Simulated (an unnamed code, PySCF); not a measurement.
# C3H7AlF: HF and MP2

C3H7AlF (SMILES C=C[CH2][AlH2-][F]) has 12 atoms, and is taken here with a charge of −1 and with spin multiplicity 1. A run at the MP2/aug-cc-pVTZ level (395 basis functions) finished in 61 s in the unnamed code, on 4 threads of an Arm Neoverse V1.

Neighbour distances include: Al–F 1.69 Å, Al–C 2.09 Å, C–C 1.33 to 1.46 Å, Al–H 1.59 to 1.60 Å. Single point, computed with the unnamed code. Settings: aug-cc-pVTZ (395 functions). MP2 (9 frozen orbitals) took 61 s on 4 threads of an Arm Neoverse V1. Result: energy −460.09416 hartree, correlation energy −0.88376 hartree.

The geometry is the same as above. Single point, computed with PySCF 2.14.0. Settings: def2-SVPD (163 functions), HF. Result: energy −458.88648 hartree, HOMO–LUMO gap 9.62 eV.

The MP2/aug-cc-pVTZ run was launched with `dft run input.yaml --threads 4 --pin off --max-ram 10800MiB --backend cpu --events-out ev --progress --plain --runs-dir out`.

Each time is the wall time of a single run on a shared host, where other jobs can slow it. The unnamed code was a development build of December 2026, and later builds may differ in speed. Unless noted, its times include a search for a lower state from other starts. Results belong to these settings; their convergence is not shown here.
